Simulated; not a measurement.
# CH9NSSi: results and run times by method

CH9NSSi has 13 atoms, and is taken here as neutral and with spin multiplicity 1. A geometry optimisation at the B3LYP-D4/def2-SVP level (109 basis functions) finished in 73 s, on 2 threads of an Intel Xeon 6975P-C (Granite Rapids). Every run below took under five minutes.

Neighbour distances at the start include: Si–N 1.74 Å, Si–C 1.88 Å, S–H 1.35 to 1.36 Å, Si–H 1.49 Å. No bond of normal length joins CH7NSi and H2S, which come within 2.15 Å. Geometry optimisation, computed with an electronic-structure code. Settings: def2-SVP (109 functions). B3LYP-D4 took 73 s on 2 threads of an Intel Xeon 6975P-C (Granite Rapids). Result: energy −785.74743 hartree, dipole 1.79 D.

Neighbour distances at the start include: Si–N 1.73 Å, Si–C 1.88 Å, S–H 1.33 to 1.35 Å, Si–H 1.48 Å. No bond of normal length joins CH7NSi and H2S, which come within 2.16 Å. Geometry optimisation, computed with an electronic-structure code. Settings: def2-SVP (109 functions); unrestricted. HF took 78 s on 2 threads of an Intel Xeon at 2.7 GHz. Result: energy −783.76393 hartree, dipole 2.09 D.

The B3LYP-D4 run was launched with `dft run input.yaml --threads 2 --pin off --max-ram 3072MiB --backend cpu --events-out ev --progress --plain --runs-dir out`.

Each time is the wall time of a single run on a shared host, where other jobs can slow it. The times of the program are those of a development build of December 2026. Unless noted, its times include a search for a lower state from other starts. Results belong to these settings; their convergence is not shown here.
